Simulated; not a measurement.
# What PBE and CCSD(T) cost for Zr2S4

Zr2S4 has 6 atoms, and is taken here as neutral and with spin multiplicity 1. A run at the CCSD(T)/def2-SVP level (134 basis functions) took 15 s, on 4 threads of an Intel Xeon Platinum 8488C (Sapphire Rapids), building on an earlier run. Every run below took under a minute.

Neighbour distances: Zr–Zr 3.38 Å, Zr–S 2.22 to 2.42 Å. Single points, run with an electronic-structure code. Settings: no search from other starts; core potential; started from an earlier run. Each one ran with 4 threads of an Intel Xeon Platinum 8488C (Sapphire Rapids).

| Method | Basis | Energy (hartree) | Correlation energy (hartree) | HOMO–LUMO gap (eV) | Dipole (D) | Wall time | Notes |
| --- | --- | --- | --- | --- | --- | --- | --- |
| PBE-D4 | def2-TZVP (228 functions) | −1686.59160 | – | 2.00 | 0.09 | 2.8 s | also forces |
| r²SCAN-D4 | def2-TZVP (228 functions) | −1687.16986 | – | 2.35 | – | 5.0 s |  |
| CAM-B3LYP-D4 | def2-TZVP (228 functions) | −1687.15714 | – | 5.77 | – | 4.7 s |  |
| PBE0-D4 | def2-TZVP (228 functions) | −1686.64786 | – | 3.76 | – | 4.7 s |  |
| ωB97M-V | def2-TZVP (228 functions) | −1686.95560 | – | 7.17 | – | 11 s |  |
| CCSD(T) | def2-SVP (134 functions) | −1684.01204 | −1.07794 | – | – | 15 s | 20 frozen orbitals |

No ratio to PBE-D4/def2-TZVP is drawn for the higher levels, since the runs differ in settings.

The CCSD(T)/def2-SVP run was launched with `dft run in.yaml --threads 4 --pin off --events-out ev --progress --plain --max-ram 4787MiB`.

Times are wall-clock times, each measured once on a shared host, where other jobs can slow it. The program was a development build of December 2026, and later builds may differ in speed. The results hold for the settings shown, and need not be converged.
